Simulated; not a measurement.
# What PBE and r²SCAN cost for Cd2Zn5Te

The system is a crystal of composition Cd2Zn5Te. A run at the r²SCAN level (8 atoms, 12×12×4 k mesh) needed 1.8 min, on 1 thread of an Intel Xeon 6975P-C (Granite Rapids). Every run below took under five minutes.

Cell: 8 atoms, space group P3, edges of 4.487, 4.487 and 10.423 Å, angles of 90°, 90° and 120°, 22.72 Å³ per atom. Single points with forces and stress, run with an electronic-structure code. Settings: no spin polarisation. Each run used 1 thread of an Intel Xeon 6975P-C (Granite Rapids).
- PBE (plane waves to 420 eV with PAW; 6×6×2 mesh): 9.6 s; no gap, pressure −0.1 GPa, largest force 0.092 eV/Å
- r²SCAN (plane waves to 500 eV with PAW; 12×12×4 mesh): 1.8 min; no gap, pressure −2.3 GPa, largest force 0.100 eV/Å

No cost ratio is given, since the runs differ in settings.

The r²SCAN run was launched with `dft run input.yaml --threads 1 --pin off --max-ram 2560MiB --backend cpu --events-out ev --progress --plain --runs-dir out`.

Each time is the wall time of a single run on a host shared with other jobs, which makes it rough. The program was a development build of December 2026, and later builds may differ in speed. Results belong to these settings; their convergence is not shown here.
